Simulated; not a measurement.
# What HF and r²SCAN cost for CH5F2N2O

CH5F2N2O (SMILES NOC([NH3+])(F)F) has 11 atoms, and is taken here with a charge of +1 and with spin multiplicity 1. A run at the r²SCAN-D4/def2-SVP level (109 basis functions) took 2.3 s, on 2 threads of an Arm Neoverse V1. Every run below took under ten seconds.

Neighbour distances include: C–F 1.31 to 1.34 Å, N–O 1.44 Å, C–O 1.35 Å, C–N 1.52 Å. Single points, run with an electronic-structure code. Each one ran with 2 threads of an Arm Neoverse V1.
- r²SCAN-D4 (def2-SVP, 109 functions; no search from other starts): 2.3 s; energy −424.69426 hartree
- HF (STO-3G, 35 functions): 0.18 s; energy −417.50772 hartree

No cost ratio is given, since the runs differ in settings.

The r²SCAN-D4/def2-SVP run was launched with `dft run input.yaml --threads 2 --pin off --max-ram 4350MiB --events-out events.jsonl --progress --plain --runs-dir runs`.

Times are wall-clock times, each measured once on a host shared with other jobs, which makes it rough. The program was a development build of December 2026, and later builds may differ in speed. Unless noted, its times include a search for a lower state from other starts. The results hold for the settings shown, and need not be converged.
